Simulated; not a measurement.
AlAsH3: results and run times by method

AlAsH3 has 5 atoms, and is taken here as neutral and with spin multiplicity 2. A run at the CCSDT(Q)/cc-pVDZ level (60 basis functions) needed 62 s, on 1 thread of an Arm Neoverse V1. Every run below took under five minutes.

Neighbour distances: Al–As 2.46 Å, As–H 1.52 to 1.53 Å, Al–H 1.61 Å. Single points, computed with an electronic-structure code. Settings: cc-pVDZ (60 functions). Each one ran with 1 thread of an Arm Neoverse V1.

Method          Energy (hartree)  Correlation energy (hartree)  Wall time  Notes
LDA             −2475.65288       –                             1.0 s      unrestricted
PBE             −2479.55215       –                             2.0 s      unrestricted
r²SCAN          −2479.99367       –                             7.0 s      unrestricted
HF              −2477.80359       –                             1.1 s      unrestricted
B3LYP           −2480.09870       –                             3.2 s      unrestricted
PBE0            −2479.64557       –                             3.3 s      unrestricted
ωB97M-V         −2479.87524       –                             17 s       unrestricted
B2PLYP          −2479.48250       –                             3.3 s      19 frozen orbitals; unrestricted
RPA@PBE         −2478.11291       −0.33654                      3.5 s      19 frozen orbitals; unrestricted
SC-NEVPT2(3,4)  −2477.96807       –                             2.5 s      frozen core; restricted open-shell; no search from other starts
CCSD(T)         −2478.00684       −0.20325                      3.6 s      19 frozen orbitals; unrestricted
CCSDT(Q)        −2478.00824       −0.20465                      62 s       19 frozen orbitals; unrestricted

No ratio to PBE is drawn for the higher levels, because of different settings or searches for a lower state. CCSDT(Q) lies 1.40 millihartree below CCSD(T).

Another geometry was used too. Neighbour distances: Al–As 2.46 Å, As–H 1.62 to 1.65 Å, Al–H 1.60 Å. The geometry need not be a minimum. Single points, computed with an electronic-structure code. Each run used 1 thread of an Arm Neoverse V1.

Method  Basis                   Energy (hartree)  Correlation energy (hartree)  Wall time  Notes
PBE     cc-pVDZ (60 functions)  −2479.54729       –                             2.2 s      unrestricted
MP2     STO-3G (30 functions)   −2450.01900       −0.05821                      0.30 s     14 frozen orbitals; restricted open-shell

No ratio is drawn from the two times, since the runs differ in settings.

The CCSDT(Q)/cc-pVDZ run was launched with:
    dft run in.yaml --threads 1 --pin off --events-out ev --progress --plain --max-ram 2393MiB

Times are wall-clock times, each measured once on a host shared with other jobs, which makes it rough. The times of the program are those of a development build of December 2026. Unless noted, its times include a search for a lower state from other starts. Results belong to these settings; their convergence is not shown here.
